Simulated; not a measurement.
C3H10B2: results and run times by method

C3H10B2 (SMILES CBCBC) has 15 atoms, and is taken here as neutral and with spin multiplicity 1. A run at the CCSD(T)/def2-TZVPP level (295 basis functions) took 2.4 min, on 4 threads of an Intel Xeon 6975P-C (Granite Rapids). Every run below took under five minutes.

Neighbour distances: B–C 1.56 Å, C–H 1.09 to 1.10 Å, B–H 1.20 Å. Single points, run with an electronic-structure code. Each one ran with 4 threads of an Intel Xeon 6975P-C (Granite Rapids).

Method     Basis                       Energy (hartree)  Correlation energy (hartree)  HOMO–LUMO gap (eV)  Dipole (D)  Wall time  Notes
BLYP-D4    def2-TZVPP (295 functions)  −170.00569        –                             4.77                –           1.4 s
revPBE-D4  def2-TZVPP (295 functions)  −170.06958        –                             4.76                –           1.4 s
B97M-V     def2-TZVPP (295 functions)  −170.12641        –                             5.35                –           4.2 s
r²SCAN-D4  def2-TZVPP (295 functions)  −169.98278        –                             5.29                0.34        2.5 s      also forces
HSE06-D4   def2-TZVPP (295 functions)  −169.86332        –                             6.19                –           2.0 s
PBE0-D4    def2-TZVPP (295 functions)  −169.87600        –                             6.98                –           1.8 s
ωB97X-V    def2-TZVPP (295 functions)  −170.05189        –                             11.61               –           4.3 s
B2PLYP     def2-TZVPP (295 functions)  −169.91983        –                             –                   –           3.5 s      5 frozen orbitals
MP2        def2-QZVPP (585 functions)  −169.64538        −0.77856                      –                   –           20 s       5 frozen orbitals
RPA@PBE    def2-TZVPP (295 functions)  −170.10711        −1.29390                      –                   –           3.7 s      5 frozen orbitals
CCSD(T)    def2-TZVPP (295 functions)  −169.68356        −0.82497                      –                   –           2.4 min    5 frozen orbitals

On like hardware and at like settings, B2PLYP/def2-TZVPP took about 2.5 times as long as BLYP-D4/def2-TZVPP, RPA@PBE/def2-TZVPP about 2.6 times and CCSD(T)/def2-TZVPP about 100 times. No ratio to BLYP-D4/def2-TZVPP is drawn for r²SCAN-D4/def2-TZVPP or MP2/def2-QZVPP, since the runs differ in settings.

The CCSD(T)/def2-TZVPP run was launched with:
    dft run in.yaml --threads 4 --pin off --events-out ev --progress --plain --max-ram 10444MiB

Each time is the wall time of a single run on a host shared with other jobs, which makes it rough. The times of the program are those of a development build of December 2026. Unless noted, its times include a search for a lower state from other starts. Results belong to these settings; their convergence is not shown here.
